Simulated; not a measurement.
# Timings for CH4GeSi: PBE, CCSD(T) and more

CH4GeSi has 7 atoms, and is taken here as neutral and with spin multiplicity 1. A run at the CCSD(T)/def2-TZVPP level (177 basis functions) finished in 52 s, on 2 threads of an Arm Neoverse V2. Every run below took under a minute.

Neighbour distances include: Ge–Si 2.27 Å, Ge–C 2.13 Å, Si–C 1.83 Å, Ge–H 1.87 Å. Single points, computed with an electronic-structure code. Settings: def2-TZVPP (177 functions). Hardware for each run: 2 threads of an Arm Neoverse V2.

| Method | Energy (hartree) | Correlation energy (hartree) | HOMO–LUMO gap (eV) | Wall time | Notes |
| --- | --- | --- | --- | --- | --- |
| PBE-D4 | −2406.44719 | – | – | 2.5 s |  |
| r²SCAN-D4 | −2406.89572 | – | – | 6.0 s |  |
| B3LYP-D4 | −2407.03467 | – | – | 3.5 s |  |
| PBE0-D4 | −2406.52712 | – | 4.18 | 3.6 s |  |
| ωB97M-V | −2406.79087 | – | – | 12 s |  |
| CCSD(T) | −2405.01526 | −0.59184 | – | 52 s | 15 frozen orbitals |

On like hardware and at like settings, r²SCAN-D4 took about 2.4 times as long as PBE-D4, ωB97M-V about 4.7 times and CCSD(T) about 21 times.

The CCSD(T) run was launched with `dft run in.yaml --threads 2 --pin off --events-out ev --progress --plain --max-ram 4352MiB`.

Times are wall-clock times, each measured once on a shared host, where other jobs can slow it. The times of the program are those of a development build of December 2026. Unless noted, its times include a search for a lower state from other starts. The results hold for the settings shown, and need not be converged.
